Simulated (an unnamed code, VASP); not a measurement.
# How long does HSE06 take for GaAlN2?

The system is a periodic cell of composition GaAlN2. A run at the HSE06 level (64 atoms, 1×1×1 k mesh) needed 9.2 min in VASP, on one NVIDIA H100 GPU and 4 MPI ranks on an AMD EPYC 7R13 (Zen 3).

Cell: 64 atoms, space group P1, edges of 8.875 Å, angles of 90°, 10.92 Å³ per atom. Single point with forces and stress, run with VASP 6.6.1. Settings: plane waves to 520 eV with PAW (Al, Ga_d, N); a 1×1×1 k mesh; no spin polarisation. HSE06 (PRECFOCK = Fast) took 9.2 min on one NVIDIA H100 GPU and 4 MPI ranks on an AMD EPYC 7R13 (Zen 3). Result: gap 4.17 eV, pressure −1.4 GPa, largest force 0.098 eV/Å.

The time of HSE06 includes a first step with PBE, which took 2.6 min. A busy host probably lengthened the run of HSE06.

Starting cell: 64 atoms, space group P1, edges of 8.876 Å, angles of 90°, 10.93 Å³ per atom. Relaxation of the atoms and part of the cell, run with the unnamed code. Further output: populations. Settings: plane waves to 420 eV with PAW; a 1×1×1 shifted k mesh; no spin polarisation; symmetry off; PBEsol. Result: relaxed volume 10.92 Å³/atom, gap 3.84 eV.

Each step of the HSE06 run was launched with `mpirun -np 4 vasp_gam > vasp.out`.

Each time is the wall time of a single run on a host shared with other jobs, which makes it rough. Other jobs may have used the GPU too. The unnamed code was a development build of December 2026. Gaps are read on the k mesh, which can miss the band edges. The 1×1×1 mesh is coarse, and a denser one would cost more. Results belong to these settings; their convergence is not shown here.
